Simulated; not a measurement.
CH5GaSSi at 11 levels of theory: results, times and hardware

CH5GaSSi has 9 atoms, and is taken here as neutral and with spin multiplicity 1. A run at the CCSD(T)/def2-TZVPP level (233 basis functions) took 69 s, on 4 threads of an Intel Xeon Platinum 8259CL (Cascade Lake). Every run below took under five minutes.

Neighbour distances include: Ga–S 2.59 Å, Ga–Si 2.40 Å, Ga–C 1.97 Å, C–S 1.62 Å. Single points, computed with an electronic-structure code. Each run used 4 threads of an Intel Xeon Platinum 8259CL (Cascade Lake).

Method     Basis                       Energy (hartree)  Correlation energy (hartree)  HOMO–LUMO gap (eV)  Dipole (D)  Wall time  Notes
BLYP-D4    def2-TZVPP (233 functions)  −2653.70460       –                             1.98                –           2.0 s
revPBE-D4  def2-TZVPP (233 functions)  −2653.38355       –                             1.97                –           1.9 s
B97M-V     def2-TZVPP (233 functions)  −2653.10263       –                             2.41                –           7.5 s
r²SCAN-D4  def2-TZVPP (233 functions)  −2653.55594       –                             2.27                1.38        4.2 s      also forces
HSE06-D4   def2-TZVPP (233 functions)  −2653.06597       –                             3.24                –           3.6 s
LC-ωPBE    def2-TZVPP (233 functions)  −2653.15024       –                             8.91                –           2.9 s
PBE0-D4    def2-TZVPP (233 functions)  −2653.08342       –                             4.02                –           3.3 s
B2PLYP     def2-TZVPP (233 functions)  −2652.99065       –                             –                   –           6.0 s      20 frozen orbitals
MP2        def2-QZVPP (436 functions)  −2651.51236       −0.96971                      –                   –           24 s       20 frozen orbitals
RPA@PBE    def2-TZVPP (233 functions)  −2651.58351       −1.17809                      –                   –           4.0 s      20 frozen orbitals
CCSD(T)    def2-TZVPP (233 functions)  −2651.24756       −0.76681                      –                   –           69 s       20 frozen orbitals

At the same numerical settings on the same kind of machine, B2PLYP/def2-TZVPP took about 3.0 times as long as BLYP-D4/def2-TZVPP, RPA@PBE/def2-TZVPP about 2.0 times and CCSD(T)/def2-TZVPP about 35 times. No ratio to BLYP-D4/def2-TZVPP is drawn for r²SCAN-D4/def2-TZVPP or MP2/def2-QZVPP, since the runs differ in settings.

The CCSD(T)/def2-TZVPP run was launched with:
    dft run in.yaml --threads 4 --pin off --events-out ev --progress --plain --max-ram 10444MiB

Times are wall-clock times, each measured once on a host shared with other jobs, which makes it rough. The program was a development build of December 2026, and later builds may differ in speed. Unless noted, its times include a search for a lower state from other starts. The results hold for the settings shown, and need not be converged.
